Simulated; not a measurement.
# How long does CCSD(T) take for Be3O4?

Be3O4 has 7 atoms, and is taken here with a charge of −1 and with spin multiplicity 2. A run at the CCSD(T)/def2-SVPD level (128 basis functions) needed 92 s, on 4 threads of an Arm Neoverse V2, building on an earlier run. Every run below took under five minutes.

Neighbour distances: Be–O 1.43 to 1.60 Å, Be–Be 2.08 Å. Single points, computed with an electronic-structure code. Settings: unrestricted; no search from other starts. Hardware for each run: 4 threads of an Arm Neoverse V2.

| Method | Basis | Energy (hartree) | Correlation energy (hartree) | Wall time | Notes |
| --- | --- | --- | --- | --- | --- |
| PBE-D4 | def2-TZVPD (226 functions) | −345.22406 | – | 4.2 s | started from an earlier run |
| r²SCAN-D4 | def2-TZVPD (226 functions) | −345.45746 | – | 17 s | started from an earlier run |
| HF | STO-3G (35 functions) | −338.98792 | – | 0.25 s |  |
| B3LYP-D4 | def2-TZVPD (226 functions) | −345.66371 | – | 13 s | started from an earlier run |
| HSE06-D4 | def2-TZVPD (226 functions) | −345.20782 | – | 11 s | started from an earlier run |
| PBE0-D4 | def2-TZVPD (226 functions) | −345.22526 | – | 12 s | started from an earlier run; also forces |
| MP2 | def2-TZVPD (226 functions) | −344.98408 | −1.13012 | 5.5 s | 4 frozen orbitals; started from an earlier run |
| RPA@PBE | def2-TZVPD (226 functions) | −345.54475 | −1.76564 | 9.0 s | 4 frozen orbitals; started from an earlier run |
| CCSD(T) | def2-SVPD (128 functions) | −344.33424 | −0.88882 | 92 s | 4 frozen orbitals; started from an earlier run |

No ratio to PBE-D4/def2-TZVPD is drawn for the higher levels, because of different settings or a start from an earlier run.

The CCSD(T)/def2-SVPD run was launched with `dft run in.yaml --threads 4 --pin off --events-out ev --progress --plain --max-ram 4787MiB`.

Times are wall-clock times, each measured once on a shared host, where other jobs can slow it. The program was a development build of December 2026, and later builds may differ in speed. Results belong to these settings; their convergence is not shown here.
